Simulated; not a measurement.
# The cost of calculations on C3H12N2Si

C3H12N2Si (SMILES CCN[SiH](C)N) has 18 atoms, and is taken here as neutral and with spin multiplicity 1. A run at the CCSD(T)/def2-SVP level (148 basis functions) took 26 s, on 4 threads of an Arm Neoverse V1. Every run below took under a minute.

Neighbour distances include: Si–N 1.73 Å, Si–C 1.88 Å, C–N 1.45 Å, C–C 1.53 Å. Single points, computed with an electronic-structure code. Each one ran with 4 threads of an Arm Neoverse V1.

| Method | Basis | Energy (hartree) | Correlation energy (hartree) | Wall time | Notes |
| --- | --- | --- | --- | --- | --- |
| MP2 | def2-TZVPP (365 functions) | −519.68320 | −1.08574 | 8.4 s | 10 frozen orbitals |
| CCSD(T) | def2-SVP (148 functions) | −519.20478 | −0.97793 | 26 s | 10 frozen orbitals |

No ratio is drawn from the two times, since the runs differ in settings.

Another geometry was used too. Neighbour distances include: Si–N 1.72 to 1.73 Å, Si–C 1.90 Å, C–N 1.44 Å, C–C 1.53 Å. Single point, run with an electronic-structure code. Settings: def2-SVP (148 functions); no search from other starts. r²SCAN-D4 took 1.9 s on 4 threads of an Arm Neoverse V1. Result: energy −520.16928 hartree.

The CCSD(T)/def2-SVP run was launched with `dft run input.yaml --threads 4 --pin off --max-ram 7830MiB --events-out events.jsonl --progress --plain --runs-dir runs`.

Times are wall-clock times, each measured once on a host shared with other jobs, which makes it rough. The program was a development build of December 2026, and later builds may differ in speed. Unless noted, its times include a search for a lower state from other starts. The results hold for the settings shown, and need not be converged.
